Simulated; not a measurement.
# What r²SCAN and CCSD(T) cost for C3H11BOSi

C3H11BOSi (SMILES CCB(C)O[SiH3]) has 17 atoms, and is taken here as neutral and with spin multiplicity 1. A run at the CCSD(T)/def2-SVP level (143 basis functions) needed 33 s, on 2 threads of an Intel Xeon Platinum 8259CL (Cascade Lake). Every run below took under a minute.

Neighbour distances include: Si–O 1.69 Å, B–O 1.38 Å, C–C 1.53 Å, B–C 1.58 to 1.59 Å. Single points, run with an electronic-structure code. Each run used 2 threads of an Intel Xeon Platinum 8259CL (Cascade Lake).

| Method | Basis | Energy (hartree) | Correlation energy (hartree) | Wall time | Notes |
| --- | --- | --- | --- | --- | --- |
| MP2 | def2-TZVPP (351 functions) | −509.68272 | −0.99209 | 17 s | 10 frozen orbitals |
| CCSD(T) | def2-SVP (143 functions) | −509.24176 | −0.90346 | 33 s | 10 frozen orbitals |

No cost ratio is given, since the runs differ in settings.

Another geometry was used too. Neighbour distances include: Si–O 1.60 Å, B–O 1.32 Å, C–C 1.53 Å, B–C 1.60 Å. Single point, computed with an electronic-structure code. Settings: def2-SVP (143 functions); no search from other starts. r²SCAN-D4 took 3.3 s on 2 threads of an Intel Xeon Platinum 8259CL (Cascade Lake). Result: energy −510.17721 hartree.

The CCSD(T)/def2-SVP run was launched with `dft run input.yaml --threads 2 --pin off --max-ram 5220MiB --events-out events.jsonl --progress --plain --runs-dir runs`.

Each time is the wall time of a single run on a shared host, where other jobs can slow it. The times of the program are those of a development build of December 2026. Unless noted, its times include a search for a lower state from other starts. Results belong to these settings; their convergence is not shown here.
